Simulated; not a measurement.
# Timings for Ca3La2Ge2S2: PBE and r²SCAN

The system is a crystal of composition Ca3La2Ge2S2. A run at the r²SCAN level (9 atoms, 8×8×8 k mesh) needed 8.6 min, on 1 thread of an Intel Xeon Gold 6455B (Sapphire Rapids). Every run below took under ten minutes.

Cell: 9 atoms, space group I4mm, edges of 9.204 Å, angles of 144.6°, 144.6° and 51°, 28.97 Å³ per atom. Single points with forces, stress, bands on a path, DOS, Bader charges, populations and fields on a grid, run with an electronic-structure code. Settings: an 8×8×8 k mesh; no spin polarisation. Each one ran with 1 thread of an Intel Xeon Gold 6455B (Sapphire Rapids).

| Method | Basis | Gap (eV) | Pressure (GPa) | Largest force (eV/Å) | Wall time |
| --- | --- | --- | --- | --- | --- |
| PBE | PAW, 420 eV | none | 0.0 | 0.002 | 5.5 min |
| r²SCAN | PAW, 500 eV | none | −0.3 | 0.158 | 8.6 min |

No ratio is drawn from the two times, since the runs differ in settings.

The r²SCAN run was launched with `dft run input.yaml --threads 1 --pin off --max-ram 2560MiB --backend cpu --events-out ev --progress --plain --runs-dir out`.

Times are wall-clock times, each measured once on a shared host, where other jobs can slow it. The times of the program are those of a development build of December 2026. The results hold for the settings shown, and need not be converged.
